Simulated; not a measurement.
# Timings for WBr5: PBE, PBE0 and more

WBr5 has 6 atoms, and is taken here with a charge of −1 and with spin multiplicity 3, which need not be its ground state. A run at the PBE0-D4/def2-SVP level (192 basis functions) took 15 s, on 4 threads of an Arm Neoverse V2. Every run below took under a minute.

Neighbour distances: W–Br 2.41 to 2.50 Å. Single points, computed with an electronic-structure code. Settings: def2-SVP (192 functions); unrestricted; no search from other starts; core potential. Hardware for each run: 4 threads of an Arm Neoverse V2.

| Method | Energy (hartree) | Wall time | Notes |
| --- | --- | --- | --- |
| BLYP-D4 | −12936.76058 | 7.5 s | started from an earlier run |
| PBE-D4 | −12934.76378 | 8.0 s | started from an earlier run |
| PBE0-D4 | −12935.16016 | 15 s |  |

No ratio to PBE-D4 is drawn for PBE0-D4, since the runs differ in settings.

The PBE0-D4 run was launched with `dft run in.yaml --threads 4 --pin off --events-out ev --progress --plain --max-ram 4787MiB`.

Times are wall-clock times, each measured once on a host shared with other jobs, which makes it rough. The program was a development build of December 2026, and later builds may differ in speed. Results belong to these settings; their convergence is not shown here.
